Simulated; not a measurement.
# How long does r²SCAN take for AlSiAsH?

AlSiAsH (SMILES [AlH][Si]#[As]) has 4 atoms, and is taken here as neutral and with spin multiplicity 2. A run at the r²SCAN-D4/def2-SVP level (73 basis functions) needed 5.4 s, on 1 thread of an Intel Xeon 6975P-C (Granite Rapids). Every run below took under ten seconds.

Neighbour distances: Si–As 2.13 Å, Al–Si 2.40 Å, Al–H 1.68 Å. Single points, computed with an electronic-structure code. Settings: unrestricted. Hardware for each run: 1 thread of an Intel Xeon 6975P-C (Granite Rapids).
- r²SCAN-D4 (def2-SVP, 73 functions; no search from other starts): 5.4 s; energy −2767.80117 hartree
- HF (STO-3G, 37 functions): 2.1 s; energy −2734.32548 hartree

No ratio is drawn from the two times, since the runs differ in settings. ⟨S²⟩ of the unrestricted determinant reaches 2.23, against 0.75 for a pure spin state.

The r²SCAN-D4/def2-SVP run was launched with `dft run input.yaml --threads 1 --pin off --max-ram 2610MiB --events-out events.jsonl --progress --plain --runs-dir runs`.

Each time is the wall time of a single run on a host shared with other jobs, which makes it rough. The program was a development build of December 2026, and later builds may differ in speed. Unless noted, its times include a search for a lower state from other starts. Results belong to these settings; their convergence is not shown here.
